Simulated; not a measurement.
# Timings for C12H27Cu3O3: PBE, RPA@PBE and more

C12H27Cu3O3 has 45 atoms, and is taken here as neutral and with spin multiplicity 1. A run at the RPA@PBE/def2-SVP level (438 basis functions) finished in 9.5 s, on one NVIDIA H100 GPU and 2 threads of an AMD EPYC 7R13 (Zen 3), building on an earlier run. Every run below took under a minute.

Neighbour distances include: Cu–Cu 2.47 Å, Cu–O 1.91 Å, C–O 1.44 Å, C–C 1.53 to 1.54 Å. Single points, computed with an electronic-structure code. Settings: no search from other starts. Hardware for each run: one NVIDIA H100 GPU and 2 threads of an AMD EPYC 7R13 (Zen 3).

| Method | Basis | Energy (hartree) | Correlation energy (hartree) | HOMO–LUMO gap (eV) | Dipole (D) | Wall time | Notes |
| --- | --- | --- | --- | --- | --- | --- | --- |
| PBE-D4 | def2-TZVP (762 functions) | −5619.64623 | – | 2.91 | 0.81 | 40 s | density fitting; started from an earlier run; also forces |
| r²SCAN-D4 | def2-TZVP (762 functions) | −5620.81916 | – | 3.24 | – | 11 s | density fitting; started from an earlier run |
| HF | 6-31G (270 functions) | −5610.52383 | – | 11.52 | – | 6.5 s |  |
| BHLYP-D4 | def2-TZVP (762 functions) | −5620.64650 | – | 7.60 | – | 9.5 s | density fitting; started from an earlier run |
| r²SCAN0-D4 | def2-TZVP (762 functions) | −5620.56600 | – | 5.56 | – | 8.5 s | density fitting; started from an earlier run |
| ωB97X-V | def2-TZVP (762 functions) | −5620.54815 | – | 9.56 | – | 14 s | density fitting; started from an earlier run |
| PBE0-DH | def2-mTZVPP (534 functions) | −5619.34670 | – | – | – | 22 s | 30 frozen orbitals; density fitting; also forces |
| MP2 | def2-SVP (438 functions) | −5613.76933 | −3.31990 | – | – | 8.5 s | 42 frozen orbitals; started from an earlier run |
| RPA@PBE | def2-SVP (438 functions) | −5615.22952 | −5.01631 | – | – | 9.5 s | 42 frozen orbitals; started from an earlier run |

No ratio to PBE-D4/def2-TZVP is drawn for the higher levels, since the runs differ in settings.

The RPA@PBE/def2-SVP run was launched with `dft run in.yaml --threads 2 --pin off --events-out ev --progress --plain --max-ram 32768MiB --backend cuda --devices 0, --max-vram 18GiB`.

Times are wall-clock times, each measured once on a host shared with other jobs, which makes it rough. Other jobs may have used the GPU too. The times of the program are those of a development build of December 2026. The results hold for the settings shown, and need not be converged.
